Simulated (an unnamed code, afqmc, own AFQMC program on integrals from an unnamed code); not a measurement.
# Timings for HfOCl: PBE, CCSDT(Q) and more

HfOCl has 3 atoms, and is taken here as neutral and with spin multiplicity 2. A run at the CCSDT(Q)/def2-SVP level (64 basis functions) finished in 32 s in the unnamed code, on one NVIDIA H100 GPU and 2 threads of an AMD EPYC 7R13 (Zen 3).

Neighbour distances: Hf–Cl 2.35 Å, Hf–O 1.74 Å. Single points, computed with the unnamed code. Settings: def2-SVP (64 functions); unrestricted; core potential.

| Method | Energy (hartree) | Correlation energy (hartree) | Wall time | Hardware | Notes |
| --- | --- | --- | --- | --- | --- |
| PBE | −583.06988 | – | 1.9 s | 1 thread, AMD EPYC 7R13 (Zen 3) |  |
| r²SCAN | −583.26446 | – | 5.5 s | 1 thread, AMD EPYC 7R13 (Zen 3) |  |
| HF | −581.69253 | – | 2.7 s | 1 thread, AMD EPYC 7R13 (Zen 3) |  |
| B3LYP | −583.33488 | – | 3.2 s | 1 thread, AMD EPYC 7R13 (Zen 3) |  |
| HSE06 | −583.04703 | – | 3.6 s | 1 thread, AMD EPYC 7R13 (Zen 3) |  |
| PBE0 | −583.05857 | – | 3.4 s | 1 thread, AMD EPYC 7R13 (Zen 3) |  |
| B2PLYP | −582.92865 | – | 5.5 s | 1 thread, AMD EPYC 7R13 (Zen 3) | 10 frozen orbitals |
| RPA@PBE | −582.28412 | −0.63540 | 3.2 s | 1 thread, AMD EPYC 7R13 (Zen 3) | 10 frozen orbitals |
| CCSD(T) | −582.12609 | −0.43356 | 13 s | 1 thread, AMD EPYC 7R13 (Zen 3) | 10 frozen orbitals |
| CCSDT(Q) | −582.12797 | −0.43543 | 32 s | 1 × NVIDIA H100 + 2 threads, AMD EPYC 7R13 (Zen 3) | 10 frozen orbitals |

No ratio to PBE is drawn for the higher levels, because of different hardware or searches for a lower state. CCSDT(Q) lies 1.88 millihartree below CCSD(T).

Another geometry was used too. Neighbour distances: Hf–Cl 2.36 Å, Hf–O 1.74 Å. Single point, computed with afqmc (an in-house AFQMC program). Settings: def2-TZVP (108 functions); unrestricted; 17 correlated electrons; integrals made beforehand. AFQMC/CISD (phaseless, with the CISD trial state; statistical error 0.46 millihartree) result: energy −582.51603 hartree.

Neighbour distances at the start: Hf–Cl 2.24 Å, Hf–O 1.73 Å. Geometry optimisation, run with the unnamed code. Settings: def2-SVP (64 functions); unrestricted; core potential. PBE0 took 24 s on one NVIDIA H100 GPU and 1 thread of an AMD EPYC 7R13 (Zen 3). Result: energy −583.05861 hartree, dipole 5.01 D.

The CCSDT(Q)/def2-SVP run was launched with `dft run in.yaml --threads 2 --pin off --events-out ev --progress --plain --max-ram 24576MiB --backend cuda --devices 0, --max-vram 18GiB`.

Times are wall-clock times, each measured once on a host shared with other jobs, which makes it rough. Other jobs may have used the GPU too. The unnamed code was a development build of December 2026, and later builds may differ in speed. Unless noted, its times include a search for a lower state from other starts. The results hold for the settings shown, and need not be converged.
